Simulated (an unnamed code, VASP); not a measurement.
# What r²SCAN cost for KAsSe3

The system is a crystal of composition KAsSe3. A relaxation of cell and atoms at the r²SCAN+rVV10 level (5 atoms, 4×4×4 k mesh) took 1.9 min in the unnamed code, on 2 threads of an Intel Xeon at 2.5 GHz (Skylake/Cascade Lake).

Starting cell: 5 atoms, space group Pm-3m, edges of 5.103 Å, angles of 90°, 26.58 Å³ per atom. Relaxation of cell and atoms, run with the unnamed code. Settings: plane waves to 500 eV with PAW; a 4×4×4 k mesh; no spin polarisation. r²SCAN+rVV10 took 1.9 min on 2 threads of an Intel Xeon at 2.5 GHz (Skylake/Cascade Lake). Result: relaxed volume 26.55 Å³/atom, no gap.

The cell is the same as at the start above. Single point, run with VASP 6.6.1. Settings: plane waves to 500 eV with PAW (As, K_sv, Se); a 4×4×4 k mesh; no spin polarisation; PBEsol. Result: no gap, pressure 0.1 GPa.

The r²SCAN+rVV10 run was launched with `dft run input.yaml --threads 2 --pin off --max-ram 2211MiB --backend cpu --events-out ev --progress --plain --runs-dir out`.

Times are wall-clock times, each measured once on a shared host, where other jobs can slow it. The times of the unnamed code are those of a development build of December 2026. Results belong to these settings; their convergence is not shown here.
